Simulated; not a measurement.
Ge6Cl6: results and run times by method

Ge6Cl6 has 12 atoms, and is taken here as neutral and with spin multiplicity 1. A run at the PBE0-D4/def2-SVP level (300 basis functions) finished in 15 s, on 6 threads of an Intel Xeon Platinum 8488C (Sapphire Rapids), building on an earlier run. Every run below took under a minute.

Neighbour distances: Ge–Ge 2.52 to 2.65 Å, Ge–Cl 2.20 Å. Single points, run with an electronic-structure code. Settings: no search from other starts. Each one ran with 6 threads of an Intel Xeon Platinum 8488C (Sapphire Rapids).

Method     Basis                     Energy (hartree)  HOMO–LUMO gap (eV)  Wall time  Notes
PBE-D4     def2-SVP (300 functions)  −15218.19679      2.03                3.7 s      started from an earlier run
r²SCAN-D4  def2-SVP (300 functions)  −15220.96856      2.34                9.0 s      started from an earlier run
HF         6-31G (240 functions)     −15207.18923      8.22                8.0 s
B3LYP-D4   6-31G (240 functions)     −15221.64464      3.43                9.0 s
PBE0-D4    def2-SVP (300 functions)  −15218.70574      3.51                15 s       started from an earlier run; also forces

On like hardware and at like settings, B3LYP-D4/6-31G took about 1.1 times as long as HF/6-31G. No ratio to HF/6-31G is drawn for PBE0-D4/def2-SVP, since the runs differ in settings.

The PBE0-D4/def2-SVP run was launched with:
    dft run in.yaml --threads 6 --pin off --events-out ev --progress --plain --max-ram 7833MiB

Times are wall-clock times, each measured once on a shared host, where other jobs can slow it. The program was a development build of December 2026, and later builds may differ in speed. Results belong to these settings; their convergence is not shown here.
